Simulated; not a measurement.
Ge2H4O: results and run times by method

Ge2H4O (SMILES [OH][GeH]=[GeH2]) has 7 atoms, and is taken here as neutral and with spin multiplicity 1. A run at the r²SCAN-D4/def2-SVP level (98 basis functions) finished in 2.1 s, on 1 thread of an Intel Xeon at 2.7 GHz. Every run below took under ten seconds.

Neighbour distances: Ge–Ge 2.54 Å, Ge–O 1.76 Å, Ge–H 1.59 to 1.63 Å, O–H 0.96 Å. Single points, run with an electronic-structure code. Each one ran with 1 thread of an Intel Xeon at 2.7 GHz.

Method     Basis                    Energy (hartree)  HOMO–LUMO gap (eV)  Wall time  Notes
r²SCAN-D4  def2-SVP (98 functions)  −4230.97386       2.82                2.1 s      no search from other starts
HF         STO-3G (45 functions)    −4179.57358       –                   0.71 s

No ratio is drawn from the two times, since the runs differ in settings.

The r²SCAN-D4/def2-SVP run was launched with:
    dft run input.yaml --threads 1 --pin off --max-ram 2610MiB --events-out events.jsonl --progress --plain --runs-dir runs

Times are wall-clock times, each measured once on a shared host, where other jobs can slow it. The program was a development build of December 2026, and later builds may differ in speed. Unless noted, its times include a search for a lower state from other starts. Results belong to these settings; their convergence is not shown here.
